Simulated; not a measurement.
# What r²SCAN and CCSD(T) cost for C4H8BFSi

C4H8BFSi (SMILES FC1=CC[SiH2]CB1) has 15 atoms, and is taken here as neutral and with spin multiplicity 1. A run at the CCSD(T)/def2-SVP level (142 basis functions) needed 24 s, on 4 threads of an Arm Neoverse V2.

Neighbour distances include: Si–C 1.88 to 1.89 Å, C–F 1.35 Å, C–C 1.35 to 1.50 Å, B–C 1.55 to 1.56 Å. Single points, run with an electronic-structure code. Each run used 4 threads of an Arm Neoverse V2.

| Method | Basis | Energy (hartree) | Correlation energy (hartree) | Wall time | Notes |
| --- | --- | --- | --- | --- | --- |
| MP2 | def2-TZVPP (340 functions) | −570.41247 | −1.11730 | 8.7 s | 11 frozen orbitals |
| CCSD(T) | def2-SVP (142 functions) | −569.86516 | −0.99432 | 24 s | 11 frozen orbitals |

No cost ratio is given, since the runs differ in settings.

Another geometry was used too. Neighbour distances include: Si–C 1.90 to 1.91 Å, C–F 1.38 Å, C–C 1.34 to 1.49 Å, B–C 1.54 to 1.56 Å. Single point, run with an electronic-structure code. Settings: def2-SVP (142 functions); no search from other starts. r²SCAN-D4 took 1.7 s on 4 threads of an Arm Neoverse V2. Result: energy −570.92756 hartree.

The CCSD(T)/def2-SVP run was launched with `dft run input.yaml --threads 4 --pin off --max-ram 7830MiB --events-out events.jsonl --progress --plain --runs-dir runs`.

Times are wall-clock times, each measured once on a host shared with other jobs, which makes it rough. The times of the program are those of a development build of December 2026. Unless noted, its times include a search for a lower state from other starts. The results hold for the settings shown, and need not be converged.
